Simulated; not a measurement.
# The cost of calculations on C2H5FO2

C2H5FO2 has 10 atoms, and is taken here with a charge of +1 and with spin multiplicity 2. A run at the ωB97/6-31G* level (80 basis functions) took 6.5 s, on 4 threads of an AMD EPYC 9R45 (Zen 5).

Neighbour distances: C–F 1.38 Å, C–O 1.37 to 1.41 Å, O–H 0.96 Å, C–H 1.09 Å. Single points with forces, run with an electronic-structure code. Settings: unrestricted. Each one ran with 4 threads of an AMD EPYC 9R45 (Zen 5).

| Method | Basis | Energy (hartree) | Wall time |
| --- | --- | --- | --- |
| SVWN5 | ANO-RCC-VTZP (220 functions) | −327.04831 | 4.6 s |
| ωB97 | 6-31G* (80 functions) | −329.01763 | 6.5 s |

No cost ratio is given, since the runs differ in settings.

The ωB97/6-31G* run was launched with `dft run in.yaml --threads 4 --pin off --events-out ev --progress --plain --max-ram 10444MiB`.

Each time is the wall time of a single run on a shared host, where other jobs can slow it. The program was a development build of December 2026, and later builds may differ in speed. Unless noted, its times include a search for a lower state from other starts. The results hold for the settings shown, and need not be converged.
